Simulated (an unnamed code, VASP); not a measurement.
# In2Al2Sb4: results and run times by method

The system is a slab of composition In2Al2Sb4. A relaxation of the atoms at the r²SCAN level (8 atoms, 6×6×1 k mesh) took 7.4 min in the unnamed code, on 1 thread of an Intel Xeon Platinum 8259CL (Cascade Lake).

Starting cell: 8 atoms, edges of 4.498, 4.498 and 26.019 Å, angles of 90°. Relaxation of the atoms, computed with the unnamed code. Settings: plane waves to 500 eV with PAW; a 6×6×1 k mesh; no spin polarisation. r²SCAN took 7.4 min on 1 thread of an Intel Xeon Platinum 8259CL (Cascade Lake). Result: no gap.

Another structure of this composition: 8 atoms, edges of 4.506, 4.506 and 29.005 Å, angles of 90°. Single point with forces, stress and fields on a grid, computed with VASP 6.6.1. Settings: plane waves to 400 eV with PAW (Al, In_d, Sb); a 13×13×1 k mesh; no spin polarisation; PBE. Result: no gap, largest force 0.758 eV/Å.

The forces show that the atoms are well away from equilibrium.

The r²SCAN run was launched with `dft run input.yaml --threads 1 --pin off --max-ram 2560MiB --backend cpu --events-out ev --progress --plain --runs-dir out`.

Each time is the wall time of a single run on a host shared with other jobs, which makes it rough. The unnamed code was a development build of December 2026, and later builds may differ in speed. Results belong to these settings; their convergence is not shown here.
